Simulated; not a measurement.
C2H5FSSi: results and run times by method

C2H5FSSi (SMILES C[SiH]1SC1F) has 10 atoms, and is taken here as neutral and with spin multiplicity 1. A run at the CCSD(T)/def2-TZVPP level (247 basis functions) took 2.0 min, on 4 threads of an Arm Neoverse V2.

Neighbour distances include: Si–S 2.10 Å, C–S 1.84 Å, Si–C 1.85 Å, C–F 1.37 Å. Single points, computed with an electronic-structure code. Each run used 4 threads of an Arm Neoverse V2.

Method     Basis                       Energy (hartree)  Correlation energy (hartree)  HOMO–LUMO gap (eV)  Dipole (D)  Wall time  Notes
PBE-D4     def2-TZVPP (247 functions)  −866.33897        –                             5.10                2.28        2.2 s      also forces
r²SCAN-D4  def2-TZVPP (247 functions)  −866.71181        –                             5.64                2.42        4.3 s      also forces
B3LYP-D4   def2-TZVPP (247 functions)  −866.90235        –                             6.70                2.49        4.4 s      also forces
PBE0-D4    def2-TZVPP (247 functions)  −866.40680        –                             7.16                –           2.8 s
ωB97X-V    def2-TZVPP (247 functions)  −866.68714        –                             11.52               –           7.0 s
B2PLYP     def2-TZVPP (247 functions)  −866.47301        –                             –                   –           5.5 s      13 frozen orbitals
MP2        def2-QZVPP (461 functions)  −865.62035        −0.95190                      –                   –           24 s       13 frozen orbitals
CCSD(T)    def2-TZVPP (247 functions)  −865.60285        −0.96241                      –                   –           2.0 min    13 frozen orbitals

At the same numerical settings on the same kind of machine, r²SCAN-D4/def2-TZVPP took about 2.0 times as long as PBE-D4/def2-TZVPP, and B3LYP-D4/def2-TZVPP about 2.0 times. No ratio to PBE-D4/def2-TZVPP is drawn for the other higher levels, since the runs differ in settings.

The CCSD(T)/def2-TZVPP run was launched with:
    dft run in.yaml --threads 4 --pin off --events-out ev --progress --plain --max-ram 10444MiB

Times are wall-clock times, each measured once on a host shared with other jobs, which makes it rough. The times of the program are those of a development build of December 2026. Unless noted, its times include a search for a lower state from other starts. Results belong to these settings; their convergence is not shown here.
